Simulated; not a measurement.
What PBE and CCSDT(Q) cost for WNH2

WNH2 has 4 atoms, and is taken here with a charge of +1 and with spin multiplicity 9, which need not be its ground state. A run at the CCSDT(Q)/def2-SVP level (56 basis functions) took 59 s, on 1 thread of an Arm Neoverse V1.

Neighbour distances: W–N 2.19 Å, N–H 1.02 Å. Single points, computed with an electronic-structure code. Settings: def2-SVP (56 functions); unrestricted; core potential. Each one ran with 1 thread of an Arm Neoverse V1.

Method    Energy (hartree)  Correlation energy (hartree)  Wall time  Notes
PBE       −122.19325        –                             3.1 s
revPBE    −122.29124        –                             2.9 s
r²SCAN    −122.25411        –                             6.5 s
HF        −121.38567        –                             1.6 s
B3LYP     −122.24046        –                             2.6 s
PBE0      −122.16573        –                             2.8 s
ωB97M-V   −122.10485        –                             13 s
B2PLYP    −121.96161        –                             2.3 s      5 frozen orbitals
RPA@PBE   −121.70189        −0.33973                      4.5 s      5 frozen orbitals
CCSD(T)   −121.57778        −0.19211                      3.1 s      5 frozen orbitals
CCSDT(Q)  −121.57843        −0.19275                      59 s       5 frozen orbitals

No ratio to PBE is drawn for the higher levels, because of searches for a lower state. CCSDT(Q) lies 0.65 millihartree below CCSD(T).

The CCSDT(Q) run was launched with:
    dft run in.yaml --threads 1 --pin off --events-out ev --progress --plain --max-ram 2393MiB

Each time is the wall time of a single run on a shared host, where other jobs can slow it. The program was a development build of December 2026, and later builds may differ in speed. Unless noted, its times include a search for a lower state from other starts. The results hold for the settings shown, and need not be converged.
